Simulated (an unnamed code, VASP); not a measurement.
# Si23AsO47: results and run times by method

The system is a supercell of composition Si23AsO47 with a charge of −1 per cell. A run at the HSE06 level (71 atoms, 1×1×1 k mesh) finished in 11 min in VASP, on one NVIDIA H100 GPU and 4 MPI ranks on an AMD EPYC 7R13 (Zen 3).

Cell: 71 atoms, edges of 10.042, 10.042 and 11.019 Å, angles of 90°, 90° and 120°, 13.55 Å³ per atom. Single points with forces and stress, run with VASP 6.6.1. Settings: a 1×1×1 k mesh; no spin polarisation.

| Method | Basis | Largest force (eV/Å) | Wall time | Hardware | Notes |
| --- | --- | --- | --- | --- | --- |
| PBE | PAW (As, O, Si), 520 eV | 0.139 | 6.0 min | 1 MPI rank, AMD EPYC (Zen 5) | also fields on a grid |
| r²SCAN | PAW (As, O, Si), 580 eV | 0.448 | 19 min | 1 MPI rank, AMD EPYC (Zen 5) |  |
| HSE06 | PAW (As, O, Si), 520 eV | 0.651 | 11 min | 1 × NVIDIA H100 + 4 MPI ranks, AMD EPYC 7R13 (Zen 3) | PRECFOCK = Fast |

No ratio to PBE is drawn for r²SCAN or HSE06, since the runs differ in hardware or settings. The times of r²SCAN and HSE06 include a first step with PBE, which took 5.4 min and 2.9 min. A busy host probably lengthened the run of HSE06.

The cell is the same as above. Single points with forces, run with the unnamed code. Settings: no spin polarisation. Each run used 8 threads of an Intel Xeon 6975P-C (Granite Rapids).

| Method | Basis | k mesh | Gap (eV) | Largest force (eV/Å) | Notes |
| --- | --- | --- | --- | --- | --- |
| PBE | PAW (an earlier set), 420 eV | 2×2×2 shifted | 2.58 | 0.074 | started from an earlier run; also populations and analysis of states |
| r²SCAN | PAW (an earlier set), 500 eV | 1×1×1 | 2.88 | 0.470 |  |
| HSE06 | PAW (an earlier set), 420 eV | 1×1×1 | 3.67 | 0.756 | started from an earlier run; also populations and analysis of states |

No ratio to PBE is drawn for r²SCAN or HSE06, since the runs differ in settings.

Each step of the HSE06 (VASP) run was launched with `mpirun -np 4 vasp_gam > vasp.out`.

Times are wall-clock times, each measured once on a host shared with other jobs, which makes it rough. Other jobs may have used the GPU too. Gaps lie between the cell's highest filled and lowest empty level on the k mesh. The 1×1×1 mesh is coarse, and a denser one would cost more. Results belong to these settings; their convergence is not shown here.
